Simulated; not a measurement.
# What PBE and CCSD(T) cost for Al8N7H22

Al8N7H22 has 37 atoms, and is taken here with a charge of −1 and with spin multiplicity 1. A run at the CCSD(T)/def2-SVP level (352 basis functions) needed 19 s, on one NVIDIA H100 GPU and 2 threads of an AMD EPYC 7R13 (Zen 3), building on an earlier run.

Neighbour distances: Al–N 1.91 to 1.98 Å, Al–H 1.61 to 1.64 Å, N–H 1.03 to 1.04 Å. Single points, computed with an electronic-structure code. Each run used one NVIDIA H100 GPU and 2 threads of an AMD EPYC 7R13 (Zen 3).

| Method | Basis | Energy (hartree) | Correlation energy (hartree) | HOMO–LUMO gap (eV) | Wall time | Notes |
| --- | --- | --- | --- | --- | --- | --- |
| PBE-D4 | def2-SVP (352 functions) | −2334.25893 | – | 5.12 | 4.3 s | no search from other starts; started from an earlier run |
| r²SCAN-D4 | def2-TZVP (645 functions) | −2336.56219 | – | 5.58 | 6.0 s | no search from other starts; density fitting; started from an earlier run; also forces |
| HF | 6-31G (211 functions) | −2329.66389 | – | 12.72 | 2.4 s | no search from other starts |
| B3LYP-D4 | 6-31G (211 functions) | −2336.63017 | – | 6.60 | 3.4 s | no search from other starts |
| PBE0-D4 | def2-SVP (352 functions) | −2334.51356 | – | 7.17 | 4.3 s | no search from other starts; started from an earlier run |
| ωB97M-V | def2-TZVP (645 functions) | −2336.67772 | – | 10.38 | 12 s | no search from other starts; density fitting; started from an earlier run; also forces |
| B2PLYP | def2-mTZVP (375 functions) | −2335.45430 | – | – | 10 s | 47 frozen orbitals; also forces |
| RPA@PBE | def2-SVP (352 functions) | −2332.06813 | −3.03874 | – | 5.5 s | 47 frozen orbitals; no search from other starts; started from an earlier run |
| CCSD(T) | def2-SVP (352 functions) | −2331.18463 | −2.00444 | – | 19 s | 47 frozen orbitals; no search from other starts; started from an earlier run |

No ratio to PBE-D4/def2-SVP is drawn for the higher levels, because of different settings or a start from an earlier run.

The CCSD(T)/def2-SVP run was launched with `dft run in.yaml --threads 2 --pin off --events-out ev --progress --plain --max-ram 20480MiB --backend cuda --devices 0, --max-vram 18GiB`.

Times are wall-clock times, each measured once on a shared host, where other jobs can slow it. Other jobs may have used the GPU too. The times of the program are those of a development build of December 2026. Unless noted, its times include a search for a lower state from other starts. Results belong to these settings; their convergence is not shown here.
